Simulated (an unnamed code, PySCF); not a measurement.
# C6H10FO: results and run times by method

C6H10FO (SMILES COC[C+](C)C=CF) has 18 atoms, and is taken here with a charge of +1 and with spin multiplicity 1.

Neighbour distances: C–F 1.30 Å, C–O 1.38 to 1.42 Å, C–C 1.36 to 1.47 Å, C–H 1.08 to 1.11 Å. Single points, run with the unnamed code. Hardware for each run: 4 threads of an Arm Neoverse V1.
- r²SCAN-D4 (def2-SVP, 162 functions; no search from other starts): 2.3 s; energy −408.86748 hartree
- HF (STO-3G, 50 functions): 0.22 s; energy −401.88300 hartree

No ratio is drawn from the two times, since the runs differ in settings.

Neighbour distances: C–F 1.30 Å, C–O 1.38 to 1.42 Å, C–C 1.36 to 1.47 Å, C–H 1.08 to 1.11 Å. TDDFT calculation with polarisability and fields on a grid, run with PySCF 2.14.0 (with in-house routines). Settings: def2-SVPD (246 functions); density fitting; PBE0 (6 singlets and 2 triplets). Result: lowest singlet excitation 3.10 eV, HOMO–LUMO gap 4.09 eV.

The r²SCAN-D4/def2-SVP run was launched with `dft run input.yaml --threads 4 --pin off --max-ram 7830MiB --events-out events.jsonl --progress --plain --runs-dir runs`.

Each time is the wall time of a single run on a host shared with other jobs, which makes it rough. The times of the unnamed code are those of a development build of December 2026. Unless noted, its times include a search for a lower state from other starts. Results belong to these settings; their convergence is not shown here.
